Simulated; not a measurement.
# What HF and r²SCAN cost for C4H5NS2

C4H5NS2 (SMILES CSc1cncs1) has 12 atoms, and is taken here as neutral and with spin multiplicity 1. A run at the r²SCAN-D4/def2-SVP level (131 basis functions) finished in 1.9 s, on 4 threads of an Arm Neoverse V1. Every run below took under ten seconds.

Neighbour distances: C–S 1.74 to 1.82 Å, C–N 1.28 to 1.35 Å, C–C 1.37 Å, C–H 1.07 to 1.09 Å. Single points, run with an electronic-structure code. Hardware for each run: 4 threads of an Arm Neoverse V1.

| Method | Basis | Energy (hartree) | Wall time | Notes |
| --- | --- | --- | --- | --- |
| r²SCAN-D4 | def2-SVP (131 functions) | −1005.97751 | 1.9 s | no search from other starts |
| HF | STO-3G (48 functions) | −992.60685 | 0.20 s |  |

No cost ratio is given, since the runs differ in settings.

The r²SCAN-D4/def2-SVP run was launched with `dft run input.yaml --threads 4 --pin off --max-ram 7830MiB --events-out events.jsonl --progress --plain --runs-dir runs`.

Times are wall-clock times, each measured once on a host shared with other jobs, which makes it rough. The times of the program are those of a development build of December 2026. Unless noted, its times include a search for a lower state from other starts. Results belong to these settings; their convergence is not shown here.
